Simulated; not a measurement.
# Timings for GaBH4: PBE, CCSD(T) and more

GaBH4 has 6 atoms, and is taken here with a charge of +1 and with spin multiplicity 2. A run at the CCSD(T)/def2-TZVPP level (135 basis functions) finished in 42 s, on 2 threads of an Arm Neoverse V1. Every run below took under a minute.

Neighbour distances: Ga–B 2.06 Å, Ga–H 1.58 Å, B–H 1.20 Å. Single points, run with an electronic-structure code. Settings: unrestricted. Each run used 2 threads of an Arm Neoverse V1.

| Method | Basis | Energy (hartree) | Correlation energy (hartree) | Wall time | Notes |
| --- | --- | --- | --- | --- | --- |
| PBE-D4 | def2-TZVPP (135 functions) | −1951.34256 | – | 2.9 s |  |
| r²SCAN-D4 | def2-TZVPP (135 functions) | −1951.65341 | – | 7.0 s |  |
| B3LYP-D4 | def2-TZVPP (135 functions) | −1951.75041 | – | 4.0 s |  |
| PBE0-D4 | def2-TZVPP (135 functions) | −1951.38901 | – | 4.2 s |  |
| ωB97M-V | def2-TZVPP (135 functions) | −1951.54429 | – | 16 s |  |
| B2PLYP | def2-TZVPP (135 functions) | −1951.28380 | – | 7.0 s | 10 frozen orbitals |
| MP2 | def2-QZVPP (266 functions) | −1950.47034 | −0.55562 | 23 s | 10 frozen orbitals |
| CCSD(T) | def2-TZVPP (135 functions) | −1950.21468 | −0.34280 | 42 s | 10 frozen orbitals |

No ratio to PBE-D4/def2-TZVPP is drawn for the higher levels, because of different settings or searches for a lower state.

The CCSD(T)/def2-TZVPP run was launched with `dft run in.yaml --threads 2 --pin off --events-out ev --progress --plain --max-ram 4352MiB`.

Times are wall-clock times, each measured once on a host shared with other jobs, which makes it rough. The program was a development build of December 2026, and later builds may differ in speed. Unless noted, its times include a search for a lower state from other starts. The results hold for the settings shown, and need not be converged.
